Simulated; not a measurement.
# What PBE0-DH and B97M-V cost for C2H6GeS

C2H6GeS has 10 atoms, and is taken here with a charge of +1 and with spin multiplicity 2. A run at the B97M-V/aug-cc-pVDZ level (163 basis functions) needed 31 s, on 4 threads of an Intel Xeon 6975P-C (Granite Rapids). Every run below took under a minute.

Neighbour distances include: Ge–S 2.54 Å, C–S 1.77 Å, C–C 1.31 Å, Ge–H 1.39 to 1.58 Å. The geometry need not be a minimum. Single point with forces, computed with an electronic-structure code. Settings: STO-3G (43 functions); unrestricted. PBE0-DH (16 frozen orbitals) took 0.70 s on 4 threads of an Intel Xeon 6975P-C (Granite Rapids). Result: energy −2524.94031 hartree.

Another geometry was used too. Neighbour distances include: Ge–S 2.25 Å, C–S 1.72 Å, C–C 1.31 Å, Ge–H 1.49 to 1.52 Å. The geometry need not be a minimum. Single point with forces, run with an electronic-structure code. Settings: aug-cc-pVDZ (163 functions); unrestricted. B97M-V took 31 s on 4 threads of an Intel Xeon 6975P-C (Granite Rapids). Result: energy −2554.17403 hartree.

The B97M-V/aug-cc-pVDZ run was launched with `dft run in.yaml --threads 4 --pin off --events-out ev --progress --plain --max-ram 10444MiB`.

Each time is the wall time of a single run on a host shared with other jobs, which makes it rough. The times of the program are those of a development build of December 2026. Unless noted, its times include a search for a lower state from other starts. The results hold for the settings shown, and need not be converged.
